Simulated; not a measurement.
# What PBEsol and r²SCAN cost for ReS2

The system is a crystal of composition ReS2. A relaxation of cell and atoms at the r²SCAN level (3 atoms, 6×6×6 k mesh) took 52 s, on 2 threads of an Arm Neoverse V2. Every run below took under five minutes.

Starting cell: 3 atoms, space group R3m, edges of 6.673 Å, angles of 27°, 18.05 Å³ per atom. Relaxation of cell and atoms, run with an electronic-structure code. Further output: populations. Settings: plane waves to 500 eV with PAW; a 6×6×6 k mesh; spin-polarised. r²SCAN took 52 s on 2 threads of an Arm Neoverse V2. Result: relaxed volume 19.14 Å³/atom, no gap, net moment 0.89 μB.

Starting cell: 9 atoms, space group R3m, edges of 5.305, 5.305 and 6.547 Å, angles of 82.2°, 74.3° and 60°, 17.07 Å³ per atom. Relaxation of cell and atoms, run with an electronic-structure code. Settings: plane waves to 420 eV with PAW; an 8×8×6 k mesh; no spin polarisation. PBEsol took 74 s on 2 threads of an Intel Xeon Platinum 8488C (Sapphire Rapids). Result: relaxed volume 17.08 Å³/atom, no gap.

The r²SCAN run was launched with `dft run input.yaml --threads 2 --pin off --max-ram 5120MiB --backend cpu --events-out ev --progress --plain --runs-dir out`.

Each time is the wall time of a single run on a shared host, where other jobs can slow it. The times of the program are those of a development build of December 2026. With spin, its times can include a search for a lower state. Some runs may not have reached the lowest state. Results belong to these settings; their convergence is not shown here.
